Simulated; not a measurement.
# How long does CCSD(T) take for Al4Ge?

Al4Ge has 5 atoms, and is taken here as neutral and with spin multiplicity 3, which need not be its ground state. A run at the CCSD(T)/def2-TZVPP level (216 basis functions) finished in 12 min, on 4 threads of an Arm Neoverse V2, building on an earlier run.

Neighbour distances: Al–Ge 2.43 to 2.67 Å, Al–Al 2.50 to 2.64 Å. Single points, run with an electronic-structure code. Settings: unrestricted; no search from other starts. Each run used 4 threads of an Arm Neoverse V2.

| Method | Basis | Energy (hartree) | Correlation energy (hartree) | Wall time | Notes |
| --- | --- | --- | --- | --- | --- |
| PBE-D4 | def2-TZVP (196 functions) | −3045.89338 | – | 4.8 s | started from an earlier run |
| revPBE-D4 | def2-TZVP (196 functions) | −3046.38015 | – | 4.7 s | started from an earlier run |
| r²SCAN-D4 | def2-TZVP (196 functions) | −3046.60563 | – | 13 s | started from an earlier run |
| HF | STO-3G (54 functions) | −3007.56161 | – | 0.65 s |  |
| PBE0-D4 | def2-TZVP (196 functions) | −3046.01513 | – | 9.0 s | started from an earlier run |
| ωB97M-V | def2-TZVP (196 functions) | −3046.52270 | – | 67 s | started from an earlier run |
| MP2 | def2-TZVP (196 functions) | −3043.50439 | −0.51106 | 8.0 s | 29 frozen orbitals; started from an earlier run |
| CCSD(T) | def2-TZVPP (216 functions) | −3043.56073 | −0.56716 | 12 min | 29 frozen orbitals; started from an earlier run |

No ratio to PBE-D4/def2-TZVP is drawn for the higher levels, because of different settings or a start from an earlier run.

The CCSD(T)/def2-TZVPP run was launched with `dft run in.yaml --threads 4 --pin off --events-out ev --progress --plain --max-ram 4787MiB`.

Each time is the wall time of a single run on a shared host, where other jobs can slow it. The program was a development build of December 2026, and later builds may differ in speed. The results hold for the settings shown, and need not be converged.
